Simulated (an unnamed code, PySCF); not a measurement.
# The cost of calculations on C3H4FN3

C3H4FN3 (SMILES FCc1nc[nH]n1) has 11 atoms, and is taken here as neutral and with spin multiplicity 1. A run at the CCSD(T)/def2-SVP level (118 basis functions) took 19 s in the unnamed code, on 2 threads of an Arm Neoverse V2.

Neighbour distances include: C–F 1.38 Å, N–N 1.33 Å, C–N 1.31 to 1.35 Å, C–C 1.49 Å. TDDFT calculations with polarisability, run with PySCF 2.14.0 (with in-house routines). Settings: density fitting. Hardware for each run: 1 thread of an Intel Xeon Platinum 8581C (Emerald Rapids).

| Method | Basis | Lowest singlet excitation (eV) | HOMO–LUMO gap (eV) | Notes |
| --- | --- | --- | --- | --- |
| LDA | pcSseg-1 (139 functions) | 5.58 | 5.44 | 1 singlet and 2 triplets; continuum solvent, chloroform |
| PBE0 | def2-SVPD (175 functions) | 6.16 | 7.82 | 6 singlets and 2 triplets; also fields on a grid |

Another geometry was used too. Neighbour distances include: C–F 1.39 Å, N–N 1.35 Å, C–N 1.32 to 1.37 Å, C–C 1.49 Å. Single points, computed with the unnamed code. Each one ran with 2 threads of an Arm Neoverse V2.

| Method | Basis | Energy (hartree) | Correlation energy (hartree) | Wall time | Notes |
| --- | --- | --- | --- | --- | --- |
| MP2 | def2-TZVPP (273 functions) | −380.16701 | −1.32959 | 7.2 s | 7 frozen orbitals |
| CCSD(T) | def2-SVP (118 functions) | −379.52731 | −1.13512 | 19 s | 7 frozen orbitals |

No cost ratio is given, since the runs differ in settings.

Another geometry was used too. Neighbour distances include: C–F 1.38 Å, N–N 1.33 Å, C–N 1.31 to 1.36 Å, C–C 1.49 Å. Single point, run with the unnamed code. Settings: def2-SVP (118 functions); no search from other starts. r²SCAN-D4 took 1.7 s on 2 threads of an Arm Neoverse V2. Result: energy −380.31907 hartree.

The CCSD(T)/def2-SVP run was launched with `dft run input.yaml --threads 2 --pin off --max-ram 4350MiB --events-out events.jsonl --progress --plain --runs-dir runs`.

Each time is the wall time of a single run on a host shared with other jobs, which makes it rough. The times of the unnamed code are those of a development build of December 2026. Unless noted, its times include a search for a lower state from other starts. Results belong to these settings; their convergence is not shown here.
